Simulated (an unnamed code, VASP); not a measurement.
# Timings for Ga15O24: PBE, HSE06 and more

The system is a supercell of composition Ga15O24 with a charge of −3 per cell. A run at the HSE06 level (39 atoms, 1×1×1 shifted k mesh) needed 34 s in the unnamed code, on 8 threads of an AMD EPYC 7R43 (Zen 3), building on an earlier run.

Cell: 39 atoms, edges of 5.399, 10.798 and 10.798 Å, angles of 55.9°, 10.32 Å³ per atom. Single points with forces, computed with the unnamed code. Settings: a 1×1×1 shifted k mesh; no spin polarisation. Hardware for each run: 8 threads of an AMD EPYC 7R43 (Zen 3).

| Method | Basis | Gap (eV) | Largest force (eV/Å) | Wall time | Notes |
| --- | --- | --- | --- | --- | --- |
| PBE | PAW (an earlier set), 550 eV | 3.15 | 0.017 | 4.7 s |  |
| r²SCAN | PAW (an earlier set), 500 eV | 3.77 | 0.368 | 6.0 s |  |
| HSE06 | PAW (an earlier set), 420 eV | 4.98 | 0.503 | 34 s | started from an earlier run; also populations and analysis of states |

No ratio to PBE is drawn for r²SCAN or HSE06, since the runs differ in settings. At one k point in this cell, the results of HSE06 may be off.

Cell: 39 atoms, edges of 5.399, 10.798 and 10.798 Å, angles of 55.9°, 10.32 Å³ per atom. Its atoms' positions may differ from those above. Single points with forces and stress, computed with VASP 6.6.1. Settings: plane waves to 520 eV with PAW (Ga_d, O); a 1×1×1 k mesh; no spin polarisation.

| Method | Largest force (eV/Å) | Hardware | Notes |
| --- | --- | --- | --- |
| PBE | 0.048 | 1 MPI rank, AMD EPYC (Zen 3) |  |
| PBE0 | 0.514 | 1 × NVIDIA H100 + 1 MPI rank, AMD EPYC 7R13 (Zen 3) | PRECFOCK = Fast; also fields on a grid |

The HSE06 run was launched with `dft run input.yaml --threads 8 --pin off --max-ram 18841MiB --backend cpu --events-out ev --progress --plain --runs-dir out`.

Times are wall-clock times, each measured once on a host shared with other jobs, which makes it rough. The unnamed code was a development build of December 2026, and later builds may differ in speed. Gaps lie between the cell's highest filled and lowest empty level on the k mesh. The 1×1×1 mesh is coarse, and a denser one would cost more. The results hold for the settings shown, and need not be converged.
